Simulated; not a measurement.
# MgH2SeO at 6 levels of theory: results, times and hardware

MgH2SeO (SMILES [OH][Mg][SeH]) has 5 atoms, and is taken here as neutral and with spin multiplicity 1. A run at the CCSD(T)/def2-TZVPP level (139 basis functions) needed 30 s, on 2 threads of an Arm Neoverse V2. Every run below took under a minute.

Neighbour distances: Mg–Se 2.41 Å, Mg–O 1.76 Å, Se–H 1.47 Å, O–H 0.95 Å. Single points, run with an electronic-structure code. Settings: def2-TZVPP (139 functions). Each one ran with 2 threads of an Arm Neoverse V2.
- PBE-D4: 1.2 s; energy −2677.61851 hartree
- r²SCAN-D4: 2.7 s; energy −2678.11141 hartree
- B3LYP-D4: 1.8 s; energy −2678.24867 hartree
- PBE0-D4: 1.8 s; energy −2677.71432 hartree, HOMO–LUMO gap 5.55 eV
- ωB97M-V: 7.0 s; energy −2678.01376 hartree
- CCSD(T) (11 frozen orbitals): 30 s; energy −2676.36387 hartree, correlation energy −0.75300 hartree

At the same numerical settings on the same kind of machine, r²SCAN-D4 took about 2.2 times as long as PBE-D4, ωB97M-V about 5.6 times and CCSD(T) about 24 times.

The CCSD(T) run was launched with `dft run in.yaml --threads 2 --pin off --events-out ev --progress --plain --max-ram 4352MiB`.

Times are wall-clock times, each measured once on a host shared with other jobs, which makes it rough. The times of the program are those of a development build of December 2026. Unless noted, its times include a search for a lower state from other starts. The results hold for the settings shown, and need not be converged.
